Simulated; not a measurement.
# The cost of calculations on AlNO

AlNO (SMILES [N]=[O+][Al]) has 3 atoms, and is taken here with a charge of +1 and with spin multiplicity 2. A run at the r²SCAN-D4/def2-SVP level (46 basis functions) needed 2.9 s, on 1 thread of an Intel Xeon at 2.5 GHz (Skylake/Cascade Lake).

Neighbour distances: Al–O 1.78 Å, N–O 1.18 Å. Single points, computed with an electronic-structure code. Settings: unrestricted. Each run used 1 thread of an Intel Xeon at 2.5 GHz (Skylake/Cascade Lake).
- r²SCAN-D4 (def2-SVP, 46 functions; no search from other starts): 2.9 s; energy −371.72622 hartree
- HF (STO-3G, 19 functions): 0.83 s; energy −366.39217 hartree

No cost ratio is given, since the runs differ in settings. ⟨S²⟩ of the unrestricted determinant reaches 1.03, against 0.75 for a pure spin state.

The r²SCAN-D4/def2-SVP run was launched with `dft run input.yaml --threads 1 --pin off --max-ram 2610MiB --events-out events.jsonl --progress --plain --runs-dir runs`.

Times are wall-clock times, each measured once on a shared host, where other jobs can slow it. The times of the program are those of a development build of December 2026. Unless noted, its times include a search for a lower state from other starts. Results belong to these settings; their convergence is not shown here.
